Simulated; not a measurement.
# The cost of calculations on GaPNH

GaPNH has 4 atoms, and is taken here as neutral and with spin multiplicity 1. A run at the CCSD(T)/def2-TZVPP level (135 basis functions) needed 20 s, on 1 thread of an Arm Neoverse V2. Every run below took under a minute.

Neighbour distances: Ga–P 2.85 Å, Ga–N 1.98 Å, P–N 1.58 Å, P–H 1.51 Å. Single points, run with an electronic-structure code. Each run used 1 thread of an Arm Neoverse V2.

| Method | Basis | Energy (hartree) | Correlation energy (hartree) | HOMO–LUMO gap (eV) | Dipole (D) | Wall time | Notes |
| --- | --- | --- | --- | --- | --- | --- | --- |
| PBE0 | def2-TZVPD (143 functions) | −2321.12191 | – | 3.89 | 1.47 | 4.5 s | also forces |
| CCSD(T) | def2-TZVPP (135 functions) | −2319.61808 | −0.59265 | – | – | 20 s | 15 frozen orbitals |

No ratio is drawn from the two times, since the runs differ in settings.

The CCSD(T)/def2-TZVPP run was launched with `dft run input.yaml --threads 1 --pin off --max-ram 2610MiB --events-out events.jsonl --progress --plain --runs-dir runs`.

Each time is the wall time of a single run on a shared host, where other jobs can slow it. The times of the program are those of a development build of December 2026. Unless noted, its times include a search for a lower state from other starts. The results hold for the settings shown, and need not be converged.
